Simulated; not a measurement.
# Timings for GeSi2HF: HF and r²SCAN

GeSi2HF (SMILES F[Si][Si]#[GeH]) has 5 atoms, and is taken here as neutral and with spin multiplicity 1. A run at the r²SCAN-D4/def2-SVP level (87 basis functions) needed 1.6 s, on 2 threads of an Intel Xeon Platinum 8375C (Ice Lake). Every run below took under ten seconds.

Neighbour distances: Ge–Si 2.30 Å, Si–Si 2.24 Å, Si–F 1.67 Å, Ge–H 1.65 Å. Single points, computed with an electronic-structure code. Each one ran with 2 threads of an Intel Xeon Platinum 8375C (Ice Lake).

| Method | Basis | Energy (hartree) | HOMO–LUMO gap (eV) | Wall time | Notes |
| --- | --- | --- | --- | --- | --- |
| r²SCAN-D4 | def2-SVP (87 functions) | −2755.74414 | 1.48 | 1.6 s | no search from other starts |
| HF | STO-3G (42 functions) | −2721.40734 | – | 0.40 s |  |

No ratio is drawn from the two times, since the runs differ in settings.

The r²SCAN-D4/def2-SVP run was launched with `dft run input.yaml --threads 2 --pin off --max-ram 4350MiB --events-out events.jsonl --progress --plain --runs-dir runs`.

Times are wall-clock times, each measured once on a host shared with other jobs, which makes it rough. The program was a development build of December 2026, and later builds may differ in speed. Unless noted, its times include a search for a lower state from other starts. The results hold for the settings shown, and need not be converged.
